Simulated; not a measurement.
What r²SCAN and CCSD(T) cost for C4H3P

C4H3P (SMILES C=C=C=C=P) has 8 atoms, and is taken here as neutral and with spin multiplicity 1. A run at the CCSD(T)/def2-SVP level (89 basis functions) needed 15 s, on 1 thread of an Intel Xeon at 2.5 GHz (Skylake/Cascade Lake). Every run below took under a minute.

Neighbour distances: C–P 1.66 Å, C–C 1.28 to 1.32 Å, P–H 1.44 Å, C–H 1.10 Å. Single points, computed with an electronic-structure code. Each run used 1 thread of an Intel Xeon at 2.5 GHz (Skylake/Cascade Lake).

Method   Basis                       Energy (hartree)  Correlation energy (hartree)  Wall time  Notes
MP2      def2-TZVPP (208 functions)  −494.62920        −0.75559                      20 s       9 frozen orbitals
CCSD(T)  def2-SVP (89 functions)     −494.27908        −0.69559                      15 s       9 frozen orbitals

No ratio is drawn from the two times, since the runs differ in settings.

Another geometry was used too. Neighbour distances: C–P 1.65 Å, C–C 1.27 to 1.30 Å, P–H 1.41 Å, C–H 1.08 Å. Single point, run with an electronic-structure code. Settings: def2-SVP (89 functions); no search from other starts. r²SCAN-D4 took 3.6 s on 1 thread of an Intel Xeon at 2.5 GHz (Skylake/Cascade Lake). Result: energy −495.11086 hartree.

The CCSD(T)/def2-SVP run was launched with:
    dft run input.yaml --threads 1 --pin off --max-ram 2610MiB --events-out events.jsonl --progress --plain --runs-dir runs

Times are wall-clock times, each measured once on a shared host, where other jobs can slow it. The program was a development build of December 2026, and later builds may differ in speed. Unless noted, its times include a search for a lower state from other starts. Results belong to these settings; their convergence is not shown here.
